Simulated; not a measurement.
What HF and r²SCAN cost for InSi2HF2

InSi2HF2 has 6 atoms, and is taken here as neutral and with spin multiplicity 3, which need not be its ground state. A run at the r²SCAN-D4/def2-SVP level (95 basis functions) needed 3.9 s, on 1 thread of an Intel Xeon 6975P-C (Granite Rapids).

Neighbour distances include: In–Si 3.16 Å, In–F 2.13 Å, Si–Si 2.26 Å, Si–F 1.70 Å. Single points, computed with an electronic-structure code. Settings: unrestricted. Each run used 1 thread of an Intel Xeon 6975P-C (Granite Rapids).

Method     Basis                    Energy (hartree)  Wall time  Notes
r²SCAN-D4  def2-SVP (95 functions)  −968.99824        3.9 s      no search from other starts; core potential
HF         STO-3G (56 functions)    −6450.57254       5.4 s

No cost ratio is given, since the runs differ in settings.

The r²SCAN-D4/def2-SVP run was launched with:
    dft run input.yaml --threads 1 --pin off --max-ram 2610MiB --events-out events.jsonl --progress --plain --runs-dir runs

Times are wall-clock times, each measured once on a shared host, where other jobs can slow it. The program was a development build of December 2026, and later builds may differ in speed. Unless noted, its times include a search for a lower state from other starts. The results hold for the settings shown, and need not be converged.
